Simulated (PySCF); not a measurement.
C6H12S at 2 levels of theory: results, times and hardware

C6H12S (SMILES CC1CCCSC1) has 19 atoms, and is taken here as neutral and with spin multiplicity 1. A run at the PBE0/def2-TZVP level (295 basis functions) took 40 s in PySCF, on 1 thread of an Intel Xeon at 2.7 GHz. Every run below took under a minute.

Neighbour distances: C–S 1.81 Å, C–C 1.52 to 1.53 Å, C–H 1.10 to 1.11 Å. NMR calculation with field gradients, computed with PySCF 2.14.0 (with in-house routines). Settings: pcSseg-1 (186 functions); density fitting; continuum solvent, chloroform. WP04 took 36 s on 1 thread of an Intel Xeon at 2.7 GHz. Result: mean C shielding 137.8 ppm, mean H shielding 30.03 ppm, HOMO–LUMO gap 6.68 eV.

The geometry is the same as above. Single point, computed with PySCF 2.14.0 (with in-house routines). Settings: def2-TZVP (295 functions); density fitting; continuum solvent, chloroform. PBE0 took 40 s on 1 thread of an Intel Xeon at 2.7 GHz. Result: energy −633.73868 hartree, HOMO–LUMO gap 7.29 eV, dipole 2.32 D.

Each time is the wall time of a single run on a shared host, where other jobs can slow it. The results hold for the settings shown, and need not be converged.
